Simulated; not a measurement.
# What HF and r²SCAN cost for C5H8N

C5H8N (SMILES C#CC=[N+](C)C) has 14 atoms, and is taken here with a charge of +1 and with spin multiplicity 1. A run at the r²SCAN-D4/def2-SVP level (124 basis functions) needed 2.2 s, on 2 threads of an Intel Xeon at 2.7 GHz. Every run below took under ten seconds.

Neighbour distances: C–N 1.29 to 1.44 Å, C–C 1.21 to 1.39 Å, C–H 1.05 to 1.09 Å. Single points, run with an electronic-structure code. Each one ran with 2 threads of an Intel Xeon at 2.7 GHz.
- r²SCAN-D4 (def2-SVP, 124 functions; no search from other starts): 2.2 s; energy −249.42519 hartree
- HF (STO-3G, 38 functions): 0.45 s; energy −245.14633 hartree

No cost ratio is given, since the runs differ in settings.

The r²SCAN-D4/def2-SVP run was launched with `dft run input.yaml --threads 2 --pin off --max-ram 4350MiB --events-out events.jsonl --progress --plain --runs-dir runs`.

Times are wall-clock times, each measured once on a shared host, where other jobs can slow it. The program was a development build of December 2026, and later builds may differ in speed. Unless noted, its times include a search for a lower state from other starts. The results hold for the settings shown, and need not be converged.
